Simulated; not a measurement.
# How long does PBE0 take for Li5Al2?

Li5Al2 has 7 atoms, and is taken here with a charge of −1 and with spin multiplicity 3, which need not be its ground state. A run at the PBE0-D4/def2-TZVPD level (171 basis functions) needed 7.5 s, on 4 threads of an Intel Xeon Platinum 8488C (Sapphire Rapids).

Neighbour distances: Al–Al 2.60 Å, Li–Al 2.61 to 2.98 Å, Li–Li 3.15 Å. Single points, computed with an electronic-structure code. Settings: def2-TZVPD (171 functions); unrestricted; no search from other starts. Each one ran with 4 threads of an Intel Xeon Platinum 8488C (Sapphire Rapids).

| Method | Energy (hartree) | Wall time | Notes |
| --- | --- | --- | --- |
| PBE-D4 | −522.14334 | 2.7 s | started from an earlier run |
| r²SCAN-D4 | −522.43504 | 13 s | started from an earlier run |
| PBE0-D4 | −522.19718 | 7.5 s |  |

No ratio to PBE-D4 is drawn for r²SCAN-D4 or PBE0-D4, because of different settings or a start from an earlier run. The highest filled level lies above zero in at least one run, where the extra charge is then held only by the finite basis. ⟨S²⟩ of the unrestricted determinant reaches 2.21, against 2.00 for a pure spin state.

The PBE0-D4 run was launched with `dft run in.yaml --threads 4 --pin off --events-out ev --progress --plain --max-ram 3916MiB`.

Times are wall-clock times, each measured once on a shared host, where other jobs can slow it. The program was a development build of December 2026, and later builds may differ in speed. The results hold for the settings shown, and need not be converged.
